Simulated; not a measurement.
How long does CCSD(T) take for GeCl4?

GeCl4 (SMILES [Cl][Ge]([Cl])([Cl])[Cl]) has 5 atoms, and is taken here as neutral and with spin multiplicity 3, which need not be its ground state. A run at the CCSD(T)/def2-SVP level (104 basis functions) took 35 s, on 2 threads of an Arm Neoverse V1. Every run below took under five minutes.

Neighbour distances: Ge–Cl 2.12 Å. Single points, computed with an electronic-structure code. Settings: unrestricted. Each one ran with 1 thread of an Arm Neoverse V1.

Method    Basis                   Energy (hartree)  Correlation energy (hartree)  Wall time  Notes
BLYP      cc-pVDZ (99 functions)  −3917.80949       –                             2.1 min
PBE       cc-pVDZ (99 functions)  −3916.70814       –                             1.9 min
HF        STO-3G (54 functions)   −3870.00983       –                             19 s
B3LYP     cc-pVDZ (99 functions)  −3917.85151       –                             2.0 min
HSE06     cc-pVDZ (99 functions)  −3916.86052       –                             2.4 min
PBE0      cc-pVDZ (99 functions)  −3916.88844       –                             2.3 min
RPA@PBE0  cc-pVDZ (99 functions)  −3914.18081       −0.97073                      3.4 min    29 frozen orbitals

No ratio to PBE/cc-pVDZ is drawn for the higher levels, because of searches for a lower state.

Another geometry was used too. Neighbour distances: Ge–Cl 2.23 to 2.72 Å. Single points, run with an electronic-structure code. Settings: unrestricted. Each run used 2 threads of an Arm Neoverse V1.

Method   Basis                       Energy (hartree)  Correlation energy (hartree)  Wall time  Notes
MP2      def2-TZVPP (216 functions)  −3914.42473       −0.96567                      28 s       29 frozen orbitals
CCSD(T)  def2-SVP (104 functions)    −3913.35277       −0.78877                      35 s       29 frozen orbitals

No ratio is drawn from the two times, since the runs differ in settings.

Neighbour distances: Ge–Cl 2.12 Å. Single points, computed with an electronic-structure code. Settings: cc-pVDZ (99 functions); unrestricted. Hardware for each run: 1 thread of an AMD EPYC 7R13 (Zen 3).

Method  Energy (hartree)  Wall time  Notes
PBE     −3916.70867       58 s
r²SCAN  −3917.63639       3.5 min
B2PLYP  −3916.73105       2.8 min    34 frozen orbitals

No ratio to PBE is drawn for r²SCAN or B2PLYP, because of searches for a lower state.

The CCSD(T)/def2-SVP run was launched with:
    dft run input.yaml --threads 2 --pin off --max-ram 4350MiB --events-out events.jsonl --progress --plain --runs-dir runs

Each time is the wall time of a single run on a host shared with other jobs, which makes it rough. The times of the program are those of a development build of December 2026. Unless noted, its times include a search for a lower state from other starts. Results belong to these settings; their convergence is not shown here.
